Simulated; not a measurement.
# The cost of calculations on CH5NSSi

CH5NSSi has 9 atoms, and is taken here with a charge of +1 and with spin multiplicity 2. A run at the PBE-QIDH/aug-cc-pVTZ level (307 basis functions) needed 19 s, on 2 threads of an Arm Neoverse V2. Every run below took under a minute.

Neighbour distances include: Si–S 2.13 Å, C–S 1.85 Å, Si–N 1.72 Å, C–N 1.45 Å. Single point, run with an electronic-structure code. Settings: aug-cc-pVTZ (307 functions); unrestricted; no search from other starts. PBE-QIDH (12 frozen orbitals) took 19 s on 2 threads of an Arm Neoverse V2. Result: energy −782.74804 hartree.

Another geometry was used too. Neighbour distances include: Si–S 2.12 Å, C–S 1.79 Å, Si–N 1.68 Å, C–N 1.38 Å. The geometry need not be a minimum. Single point with forces, run with an electronic-structure code. Settings: cc-pVTZ-DK (198 functions); restricted open-shell. SVWN5 took 6.0 s on 2 threads of an Arm Neoverse V2. Result: energy −781.68141 hartree.

The PBE-QIDH/aug-cc-pVTZ run was launched with `dft run in.yaml --threads 2 --pin off --events-out ev --progress --plain --max-ram 4352MiB`.

Each time is the wall time of a single run on a host shared with other jobs, which makes it rough. The times of the program are those of a development build of December 2026. Unless noted, its times include a search for a lower state from other starts. The results hold for the settings shown, and need not be converged.
